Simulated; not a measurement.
# Timings for BGe: PBE, CCSDT(Q) and more

BGe has 2 atoms, and is taken here with a charge of −1 and with spin multiplicity 3, which need not be its ground state. A run at the CCSDT(Q)/aug-cc-pVDZ level (59 basis functions) finished in 60 s, on 1 thread of an Arm Neoverse V1.

Neighbour distances: B–Ge 1.92 Å. Single points, computed with an electronic-structure code.

| Method | Basis | Energy (hartree) | Correlation energy (hartree) | Wall time | Hardware | Notes |
| --- | --- | --- | --- | --- | --- | --- |
| PBE | aug-cc-pVDZ (59 functions) | −2101.36543 | – | 6.5 s | 1 thread, Arm Neoverse V1 | unrestricted |
| r²SCAN | aug-cc-pVDZ (59 functions) | −2101.69012 | – | 16 s | 1 thread, Arm Neoverse V1 | unrestricted |
| HF | aug-cc-pVDZ (59 functions) | −2099.91327 | – | 6.5 s | 1 thread, Arm Neoverse V1 | unrestricted |
| HSE06 | aug-cc-pVDZ (59 functions) | −2101.41628 | – | 8.0 s | 1 thread, Arm Neoverse V1 | unrestricted |
| PBE0 | aug-cc-pVDZ (59 functions) | −2101.41716 | – | 5.5 s | 1 thread, Arm Neoverse V1 | unrestricted |
| ωB97M-V | aug-cc-pVDZ (59 functions) | −2101.58727 | – | 17 s | 1 thread, Arm Neoverse V1 | unrestricted |
| B2PLYP | aug-cc-pVDZ (59 functions) | −2101.26986 | – | 7.0 s | 1 thread, Arm Neoverse V1 | 15 frozen orbitals; unrestricted |
| MP2 | aug-cc-pVDZ (59 functions) | −2100.04316 | −0.12988 | 11 s | 1 thread, Arm Neoverse V1 | 15 frozen orbitals; unrestricted |
| RPA@PBE | aug-cc-pVDZ (59 functions) | −2100.16545 | −0.28261 | 9.0 s | 1 thread, Arm Neoverse V1 | 15 frozen orbitals; unrestricted |
| CCSD(T) | aug-cc-pVDZ (59 functions) | −2100.08923 | −0.17596 | 44 s | 1 thread, Arm Neoverse V1 | 15 frozen orbitals; unrestricted |
| CCSD(T) | aug-cc-pVTZ (105 functions) | −2100.18827 | −0.21300 | 16 s | 1 × NVIDIA H100 + 2 threads, AMD EPYC 7R13 (Zen 3) | 15 frozen orbitals; restricted open-shell; also forces |
| CCSDT | STO-3G (23 functions) | −2075.82434 | −0.09702 | 8.5 s | 1 thread, Arm Neoverse V1 | 10 frozen orbitals; unrestricted; also forces |
| CCSDT(Q) | aug-cc-pVDZ (59 functions) | −2100.09307 | −0.18915 | 60 s | 1 thread, Arm Neoverse V1 | 15 frozen orbitals; restricted open-shell |

No ratio to PBE/aug-cc-pVDZ is drawn for the higher levels, because of different hardware or settings or searches for a lower state. The highest filled level lies above zero in at least one run, where the extra charge is then held only by the finite basis. ⟨S²⟩ of the unrestricted determinant reaches 2.57, against 2.00 for a pure spin state. MP2/aug-cc-pVDZ gives 74 % of the correlation energy of CCSD(T)/aug-cc-pVDZ. The T1 diagnostic reaches 0.087, so coupled cluster is less dependable here than usual. A busy host probably lengthened the run of CCSD(T)/aug-cc-pVTZ.

The CCSDT(Q)/aug-cc-pVDZ run was launched with `dft run in.yaml --threads 1 --pin off --events-out ev --progress --plain --max-ram 2393MiB`.

Each time is the wall time of a single run on a host shared with other jobs, which makes it rough. Other jobs may have used the GPU too. The times of the program are those of a development build of December 2026. Unless noted, its times include a search for a lower state from other starts. The results hold for the settings shown, and need not be converged.
